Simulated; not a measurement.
# What PBEsol and HSE06 cost for NaCl

The system is a periodic cell of composition NaCl. A run at the HSE06 level (128 atoms, 1×1×1 shifted k mesh) finished in 3.4 min, on one NVIDIA GB300 GPU and 8 threads of an Arm Neoverse V2. Every run below took under five minutes.

Cell: 128 atoms, space group Fm-3m, edges of 15.839 Å, angles of 60°, 21.95 Å³ per atom. Single points with forces, populations and analysis of states, run with an electronic-structure code. Settings: no spin polarisation. Hardware for each run: one NVIDIA GB300 GPU and 8 threads of an Arm Neoverse V2.
- PBEsol (plane waves to 420 eV with PAW; 1×1×1 mesh; also stress): 9.0 s; gap 5.01 eV
- r²SCAN (plane waves to 500 eV with PAW; 1×1×1 shifted mesh; symmetry off): 76 s; gap 6.13 eV
- HSE06 (plane waves to 420 eV with PAW; 1×1×1 shifted mesh; symmetry off): 3.4 min; gap 6.72 eV

No ratio to PBEsol is drawn for r²SCAN or HSE06, since the runs differ in settings.

Times are wall-clock times, each measured once on a host shared with other jobs, which makes it rough. Other jobs may have used the GPU too. The program was a development build of December 2026, and later builds may differ in speed. Gaps are read on the k mesh, which can miss the band edges. Results belong to these settings; their convergence is not shown here.
